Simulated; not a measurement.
# What HF and r²SCAN cost for C4H7FO3S

C4H7FO3S (SMILES O=S1(=O)OCCC1CF) has 16 atoms, and is taken here as neutral and with spin multiplicity 1. A run at the r²SCAN-D4/def2-SVP level (165 basis functions) took 2.6 s, on 4 threads of an Arm Neoverse V1. Every run below took under ten seconds.

Neighbour distances include: S–O 1.42 to 1.62 Å, C–S 1.84 Å, C–F 1.37 Å, C–O 1.41 Å. Single points, computed with an electronic-structure code. Hardware for each run: 4 threads of an Arm Neoverse V1.

| Method | Basis | Energy (hartree) | Wall time | Notes |
| --- | --- | --- | --- | --- |
| r²SCAN-D4 | def2-SVP (165 functions) | −879.50909 | 2.6 s | no search from other starts |
| HF | STO-3G (56 functions) | −866.04684 | 0.30 s |  |

No ratio is drawn from the two times, since the runs differ in settings.

The r²SCAN-D4/def2-SVP run was launched with `dft run input.yaml --threads 4 --pin off --max-ram 7830MiB --events-out events.jsonl --progress --plain --runs-dir runs`.

Each time is the wall time of a single run on a host shared with other jobs, which makes it rough. The program was a development build of December 2026, and later builds may differ in speed. Unless noted, its times include a search for a lower state from other starts. The results hold for the settings shown, and need not be converged.
